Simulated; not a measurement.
# What PBEsol and r²SCAN cost for InAl

The system is a crystal of composition InAl. A relaxation of cell and atoms at the r²SCAN level (8 atoms, 8×8×8 k mesh) took 11 min, on 1 thread of an Intel Xeon at 2.5 GHz (Skylake/Cascade Lake).

Starting cell: 8 atoms, space group R-3m, edges of 6.161 Å, angles of 60°, 20.67 Å³ per atom. Relaxation of cell and atoms, computed with an electronic-structure code. Settings: plane waves to 500 eV with PAW; an 8×8×8 k mesh; no spin polarisation. r²SCAN took 11 min on 1 thread of an Intel Xeon at 2.5 GHz (Skylake/Cascade Lake). Result: relaxed volume 21.25 Å³/atom, no gap.

Starting cell: 8 atoms, space group R-3m, edges of 6.148 Å, angles of 60°, 20.54 Å³ per atom. Relaxation of cell and atoms, run with an electronic-structure code. Settings: plane waves to 420 eV with PAW; an 8×8×8 k mesh; no spin polarisation. PBEsol took 3.0 min on 1 thread of an Intel Xeon Platinum 8259CL (Cascade Lake). Result: relaxed volume 21.13 Å³/atom, no gap.

The r²SCAN run was launched with `dft run input.yaml --threads 1 --pin off --max-ram 2560MiB --backend cpu --events-out ev --progress --plain --runs-dir out`.

Each time is the wall time of a single run on a shared host, where other jobs can slow it. The times of the program are those of a development build of December 2026. Results belong to these settings; their convergence is not shown here.
